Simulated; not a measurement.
# Timings for AlGe24PH30: PBE and PBE0

AlGe24PH30 has 56 atoms, and is taken here as neutral and with spin multiplicity 3, which need not be its ground state. A run at the PBE0-D4/def2-SVP level (954 basis functions) needed 74 s, on one NVIDIA H100 GPU and 11 threads of an AMD EPYC 7R13 (Zen 3). Every run below took under five minutes.

Neighbour distances include: Ge–Ge 2.45 to 2.46 Å, Ge–P 2.36 to 2.39 Å, Al–Ge 2.48 to 2.50 Å, Ge–H 1.56 to 1.57 Å. Single points, run with an electronic-structure code. Settings: def2-SVP (954 functions); unrestricted; no search from other starts; density fitting. Hardware for each run: one NVIDIA H100 GPU and 11 threads of an AMD EPYC 7R13 (Zen 3).
- PBE-D4 (started from an earlier run): 18 s; energy −50436.29834 hartree
- PBE0-D4: 74 s; energy −50437.67652 hartree

No ratio is drawn from the two times, since the runs differ in settings.

The PBE0-D4 run was launched with `dft run in.yaml --threads 11 --pin off --events-out ev --progress --plain --max-ram 110592MiB --backend cuda --devices 0, --max-vram 75GiB`.

Times are wall-clock times, each measured once on a shared host, where other jobs can slow it. The program was a development build of December 2026, and later builds may differ in speed. The results hold for the settings shown, and need not be converged.
